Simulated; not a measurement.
# How long does PBE0 take for AlNHOBr?

AlNHOBr (SMILES [Br][Al]1[NH][O]1) has 5 atoms, and is taken here as neutral and with spin multiplicity 3, which need not be its ground state. A run at the PBE0/def2-TZVPD level (186 basis functions) finished in 23 s, on 1 thread of an Intel Xeon Platinum 8488C (Sapphire Rapids). Every run below took under a minute.

Neighbour distances include: Al–Br 2.21 Å, Al–O 1.70 Å, Al–N 1.78 Å, N–O 1.59 Å. Single point, run with an electronic-structure code. Settings: def2-TZVPD (186 functions); unrestricted. PBE0 took 23 s on 1 thread of an Intel Xeon Platinum 8488C (Sapphire Rapids). Result: energy −2946.56909 hartree.

Another geometry was used too. Neighbour distances include: Al–Br 2.22 Å, Al–O 1.66 Å, Al–N 1.74 Å, N–O 1.58 Å. Single point, computed with an electronic-structure code. Settings: def2-SVP (83 functions); unrestricted; no search from other starts. r²SCAN-D4 took 3.9 s on 1 thread of an Intel Xeon Platinum 8488C (Sapphire Rapids). Result: energy −2946.47022 hartree.

The PBE0/def2-TZVPD run was launched with `dft run input.yaml --threads 1 --pin off --max-ram 2610MiB --events-out events.jsonl --progress --plain --runs-dir runs`.

Times are wall-clock times, each measured once on a shared host, where other jobs can slow it. The program was a development build of December 2026, and later builds may differ in speed. Unless noted, its times include a search for a lower state from other starts. The results hold for the settings shown, and need not be converged.
